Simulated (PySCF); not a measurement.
# Timings for C6H11NO: BHandHLYP and PBE0

C6H11NO (SMILES [H]N=C1CCC(OC)C1) has 19 atoms, and is taken here as neutral and with spin multiplicity 1. An NMR calculation at the PBE0/pcSseg-1 level (191 basis functions) finished in 22 s in PySCF, on 1 thread of an AMD EPYC 9R14 (Zen 4). Every run below took under five minutes.

Neighbour distances include: C–O 1.40 to 1.41 Å, C–N 1.25 Å, C–C 1.50 to 1.54 Å, N–H 1.02 Å. NMR calculations, computed with PySCF 2.14.0 (with in-house routines). Settings: density fitting.

| Method | Basis | Mean C shielding (ppm) | Mean H shielding (ppm) | HOMO–LUMO gap (eV) | Wall time | Hardware | Notes |
| --- | --- | --- | --- | --- | --- | --- | --- |
| BHandHLYP | IGLO-II (242 functions) | 113.8 | 28.87 | 9.74 | 2.3 min | 1 thread, Intel Xeon at 2.5 GHz | continuum solvent, chloroform |
| PBE0 | pcSseg-1 (191 functions) | 112.0 | 28.24 | 7.06 | 22 s | 1 thread, AMD EPYC 9R14 (Zen 4) | also field gradients |

No ratio is drawn from the two times, since the runs differ in hardware and settings.

Each time is the wall time of a single run on a shared host, where other jobs can slow it. Results belong to these settings; their convergence is not shown here.
